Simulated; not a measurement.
# C3H4BNO3: results and run times by method

C3H4BNO3 (SMILES OB(O)c1ncco1) has 12 atoms, and is taken here as neutral and with spin multiplicity 1. A run at the CCSD(T)/def2-SVP level (132 basis functions) finished in 27 s, on 4 threads of an Arm Neoverse V1. Every run below took under a minute.

Neighbour distances include: C–O 1.35 to 1.36 Å, C–N 1.31 to 1.37 Å, B–O 1.35 to 1.36 Å, C–C 1.37 Å. Single points, run with an electronic-structure code. Each run used 4 threads of an Arm Neoverse V1.
- MP2 (def2-TZVPP, 304 functions; 8 frozen orbitals): 9.3 s; energy −421.39842 hartree, correlation energy −1.46513 hartree
- CCSD(T) (def2-SVP, 132 functions; 8 frozen orbitals): 27 s; energy −420.68665 hartree, correlation energy −1.24788 hartree

No cost ratio is given, since the runs differ in settings.

Another geometry was used too. Neighbour distances include: C–O 1.34 to 1.35 Å, C–N 1.31 to 1.36 Å, B–O 1.34 to 1.35 Å, C–C 1.36 Å. Single point, computed with an electronic-structure code. Settings: def2-SVP (132 functions); no search from other starts. r²SCAN-D4 took 1.5 s on 4 threads of an Arm Neoverse V1. Result: energy −421.57221 hartree.

The CCSD(T)/def2-SVP run was launched with `dft run input.yaml --threads 4 --pin off --max-ram 7830MiB --events-out events.jsonl --progress --plain --runs-dir runs`.

Each time is the wall time of a single run on a shared host, where other jobs can slow it. The times of the program are those of a development build of December 2026. Unless noted, its times include a search for a lower state from other starts. Results belong to these settings; their convergence is not shown here.
